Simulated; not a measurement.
# What PBE and r²SCAN cost for Al5BN6

The system is a crystal of composition Al5BN6. A relaxation of cell and atoms at the r²SCAN level (12 atoms, 6×6×6 k mesh) needed 83 s, on 2 threads of a virtual AMD Turin (Zen 5). Every run below took under five minutes.

Starting cell: 12 atoms, space group P31m, edges of 4.850, 5.219 and 5.219 Å, angles of 120°, 90° and 90°, 9.53 Å³ per atom. Relaxation of cell and atoms, run with an electronic-structure code. Settings: plane waves to 500 eV with PAW; a 6×6×6 k mesh; no spin polarisation. r²SCAN took 83 s on 2 threads of a virtual AMD Turin (Zen 5). Result: relaxed volume 9.57 Å³/atom, gap 5.22 eV.

Starting cell: 12 atoms, space group P31m, edges of 4.886, 5.256 and 5.256 Å, angles of 120°, 90° and 90°, 9.74 Å³ per atom. Relaxation of cell and atoms, computed with an electronic-structure code. Settings: plane waves to 420 eV with PAW; a 6×6×6 k mesh; no spin polarisation. PBE took 70 s on 2 threads of an Intel Xeon Platinum 8259CL (Cascade Lake). Result: relaxed volume 9.77 Å³/atom, gap 4.37 eV.

The r²SCAN run was launched with `dft run input.yaml --threads 2 --pin off --max-ram 5120MiB --backend cpu --events-out ev --progress --plain --runs-dir out`.

Each time is the wall time of a single run on a shared host, where other jobs can slow it. The program was a development build of December 2026, and later builds may differ in speed. Gaps are read on the k mesh, which can miss the band edges. Results belong to these settings; their convergence is not shown here.
